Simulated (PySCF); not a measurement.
The cost of calculations on C3H11PSi2

C3H11PSi2 (SMILES C=C[SiH](C)P[SiH3]) has 17 atoms, and is taken here as neutral and with spin multiplicity 1. An NMR calculation at the PBE0/pcSseg-1 level (178 basis functions) took 18 s in PySCF, on 1 thread of an Arm Neoverse V2. Every run below took under a minute.

Neighbour distances include: Si–P 2.23 to 2.25 Å, Si–C 1.89 to 1.90 Å, C–C 1.32 Å, P–H 1.38 Å. NMR calculations, run with PySCF 2.14.0 (with in-house routines). Settings: density fitting. Each one ran with 1 thread of an Arm Neoverse V2.

Method  Basis                     Mean C shielding (ppm)  Mean H shielding (ppm)  HOMO–LUMO gap (eV)  Wall time  Notes
B97-2   IGLO-II (237 functions)   96.7                    28.71                   6.24                26 s
PBE0    pcSseg-1 (178 functions)  91.8                    28.30                   6.54                18 s       also field gradients

No ratio is drawn from the two times, since the runs differ in settings.

Each time is the wall time of a single run on a host shared with other jobs, which makes it rough. The results hold for the settings shown, and need not be converged.
